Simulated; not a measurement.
# CH3AlS2: results and run times by method

CH3AlS2 has 7 atoms, and is taken here as neutral and with spin multiplicity 1. A run at the CCSD(T)/def2-TZVPP level (199 basis functions) needed 15 s, on 2 threads of an AMD EPYC 9R45 (Zen 5). Every run below took under a minute.

Neighbour distances include: S–S 2.06 Å, Al–S 2.48 Å, C–S 1.79 to 1.85 Å, Al–C 1.97 Å. Single points, computed with an electronic-structure code. Settings: def2-TZVPP (199 functions). Each one ran with 2 threads of an AMD EPYC 9R45 (Zen 5).

| Method | Energy (hartree) | Correlation energy (hartree) | HOMO–LUMO gap (eV) | Wall time | Notes |
| --- | --- | --- | --- | --- | --- |
| PBE-D4 | −1078.22150 | – | – | 0.95 s |  |
| r²SCAN-D4 | −1078.63931 | – | – | 1.8 s |  |
| B3LYP-D4 | −1078.80804 | – | – | 1.3 s |  |
| PBE0-D4 | −1078.30877 | – | 4.79 | 1.4 s |  |
| ωB97M-V | −1078.66428 | – | – | 3.6 s |  |
| CCSD(T) | −1077.27060 | −0.67043 | – | 15 s | 16 frozen orbitals |

With matching settings and hardware, ωB97M-V took about 2.0 times as long as r²SCAN-D4, and CCSD(T) about 8.3 times.

The CCSD(T) run was launched with `dft run in.yaml --threads 2 --pin off --events-out ev --progress --plain --max-ram 4352MiB`.

Each time is the wall time of a single run on a shared host, where other jobs can slow it. The times of the program are those of a development build of December 2026. Unless noted, its times include a search for a lower state from other starts. The results hold for the settings shown, and need not be converged.
